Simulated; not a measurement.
# C2H6B2O at 3 levels of theory: results, times and hardware

C2H6B2O (SMILES BC1(B)CO1) has 11 atoms, and is taken here as neutral and with spin multiplicity 1. A run at the CCSD(T)/def2-SVP level (100 basis functions) took 5.4 s, on 2 threads of an Arm Neoverse V2. Every run below took under ten seconds.

Neighbour distances include: C–O 1.37 to 1.48 Å, C–C 1.53 Å, B–C 1.54 Å, C–H 1.10 Å. Single points, run with an electronic-structure code. Hardware for each run: 2 threads of an Arm Neoverse V2.

| Method | Basis | Energy (hartree) | Correlation energy (hartree) | Wall time | Notes |
| --- | --- | --- | --- | --- | --- |
| MP2 | def2-TZVPP (239 functions) | −204.20696 | −0.76298 | 3.6 s | 5 frozen orbitals |
| CCSD(T) | def2-SVP (100 functions) | −203.89742 | −0.68828 | 5.4 s | 5 frozen orbitals |

No cost ratio is given, since the runs differ in settings.

Another geometry was used too. Neighbour distances include: C–O 1.36 to 1.45 Å, C–C 1.51 Å, B–C 1.56 Å, C–H 1.09 Å. Single point, computed with an electronic-structure code. Settings: def2-SVP (100 functions); no search from other starts. r²SCAN-D4 took 1.3 s on 2 threads of an Arm Neoverse V2. Result: energy −204.35985 hartree, HOMO–LUMO gap 3.95 eV.

The CCSD(T)/def2-SVP run was launched with `dft run input.yaml --threads 2 --pin off --max-ram 5220MiB --events-out events.jsonl --progress --plain --runs-dir runs`.

Each time is the wall time of a single run on a host shared with other jobs, which makes it rough. The program was a development build of December 2026, and later builds may differ in speed. Unless noted, its times include a search for a lower state from other starts. Results belong to these settings; their convergence is not shown here.
